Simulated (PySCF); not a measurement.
# What BLYP and PBE0 cost for NdO2

NdO2 has 3 atoms, and is taken here with a charge of +1 and with spin multiplicity 1. A run at the PBE0 level (61 basis functions) needed 1.6 s in PySCF, on 2 threads of an Arm Neoverse V1, building on an earlier run. Every run below took under ten seconds.

Neighbour distances: Nd–O 2.04 Å, O–O 1.50 Å. Single points with forces, computed with PySCF 2.14.0. Settings: Nd lcecp-1-SVP with ECP49, O def2-SVP (61 functions); density fitting; 3 f electrons in the core, outside the multiplicity; started from an earlier run. Hardware for each run: 2 threads of an Arm Neoverse V1.

| Method | Energy (hartree) | HOMO–LUMO gap (eV) | Wall time |
| --- | --- | --- | --- |
| BLYP | −183.95177 | 2.40 | 1.8 s |
| revPBE | −183.99080 | 2.58 | 1.7 s |
| PBE0 | −183.80805 | 4.62 | 1.6 s |
| ωB97X | −183.92126 | 8.93 | 2.1 s |

No ratio to BLYP is drawn for PBE0 or ωB97X, because of a start from an earlier run.

The PBE0 run was launched with `OMP_NUM_THREADS=2 python run.py`.

Times are wall-clock times, each measured once on a shared host, where other jobs can slow it. Results belong to these settings; their convergence is not shown here.
